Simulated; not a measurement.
# The cost of calculations on Si3HCl

Si3HCl (SMILES [SiH][Si]#[Si]Cl) has 5 atoms, and is taken here as neutral and with spin multiplicity 1. A run at the r²SCAN-D4/def2-SVP level (77 basis functions) took 5.4 s, on 1 thread of an AMD EPYC (Zen 3). Every run below took under ten seconds.

Neighbour distances: Si–Cl 2.22 Å, Si–Si 2.22 Å, Si–H 1.52 Å. Single points, computed with an electronic-structure code. Each run used 1 thread of an AMD EPYC (Zen 3).

| Method | Basis | Energy (hartree) | HOMO–LUMO gap (eV) | Wall time | Notes |
| --- | --- | --- | --- | --- | --- |
| r²SCAN-D4 | def2-SVP (77 functions) | −1328.66459 | 1.73 | 5.4 s | no search from other starts |
| HF | STO-3G (37 functions) | −1311.83656 | – | 1.3 s |  |

No cost ratio is given, since the runs differ in settings.

The r²SCAN-D4/def2-SVP run was launched with `dft run input.yaml --threads 1 --pin off --max-ram 2610MiB --events-out events.jsonl --progress --plain --runs-dir runs`.

Times are wall-clock times, each measured once on a shared host, where other jobs can slow it. The times of the program are those of a development build of December 2026. Unless noted, its times include a search for a lower state from other starts. The results hold for the settings shown, and need not be converged.
